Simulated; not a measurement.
# The cost of calculations on GaAlH3Br

GaAlH3Br has 6 atoms, and is taken here as neutral and with spin multiplicity 3, which need not be its ground state. A run at the PBE0/def2-TZVPD level (181 basis functions) needed 18 s, on 2 threads of an Arm Neoverse V2. Every run below took under a minute.

Neighbour distances: Al–Br 2.38 Å, Ga–Al 2.75 Å, Al–H 1.58 to 1.69 Å. Single point, computed with an electronic-structure code. Settings: def2-TZVPD (181 functions); unrestricted. PBE0 took 18 s on 2 threads of an Arm Neoverse V2. Result: energy −4742.50350 hartree.

Another geometry was used too. Neighbour distances: Al–Br 2.24 Å, Ga–Al 2.66 Å, Al–H 1.65 Å. Single point, computed with an electronic-structure code. Settings: def2-SVP (97 functions); unrestricted; no search from other starts. r²SCAN-D4 took 7.5 s on 2 threads of an Arm Neoverse V2. Result: energy −4742.45396 hartree.

The PBE0/def2-TZVPD run was launched with `dft run input.yaml --threads 2 --pin off --max-ram 4350MiB --events-out events.jsonl --progress --plain --runs-dir runs`.

Each time is the wall time of a single run on a shared host, where other jobs can slow it. The program was a development build of December 2026, and later builds may differ in speed. Unless noted, its times include a search for a lower state from other starts. The results hold for the settings shown, and need not be converged.
